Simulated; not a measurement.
# Nb3Au2: results and run times by method

The system is a crystal of composition Nb3Au2. A relaxation of cell and atoms at the r²SCAN level (5 atoms, 14×14×14 k mesh) took 27 min, on 1 thread of an Intel Xeon at 2.5 GHz (Skylake/Cascade Lake).

Starting cell: 5 atoms, space group I4/mmm, edges of 7.957 Å, angles of 155.5°, 155.5° and 35°, 17.34 Å³ per atom. Relaxations of cell and atoms, computed with an electronic-structure code. Further output: fields on a grid. Settings: a 14×14×14 k mesh; no spin polarisation.

| Method | Basis | Relaxed volume (Å³/atom) | Gap (eV) | Wall time | Hardware |
| --- | --- | --- | --- | --- | --- |
| PBE | PAW, 420 eV | 17.93 | none | 3.6 min | 1 thread, Intel Xeon Platinum 8488C (Sapphire Rapids) |
| PBEsol | PAW, 420 eV | 17.25 | none | 94 s | 1 thread, AMD EPYC 9R45 (Zen 5) |
| r²SCAN | PAW, 500 eV | 17.69 | none | 27 min | 1 thread, Intel Xeon at 2.5 GHz (Skylake/Cascade Lake) |

No ratio to PBE is drawn for r²SCAN, since the runs differ in hardware and settings.

The r²SCAN run was launched with `dft run input.yaml --threads 1 --pin off --max-ram 2560MiB --backend cpu --events-out ev --progress --plain --runs-dir out`.

Times are wall-clock times, each measured once on a host shared with other jobs, which makes it rough. The times of the program are those of a development build of December 2026. Results belong to these settings; their convergence is not shown here.
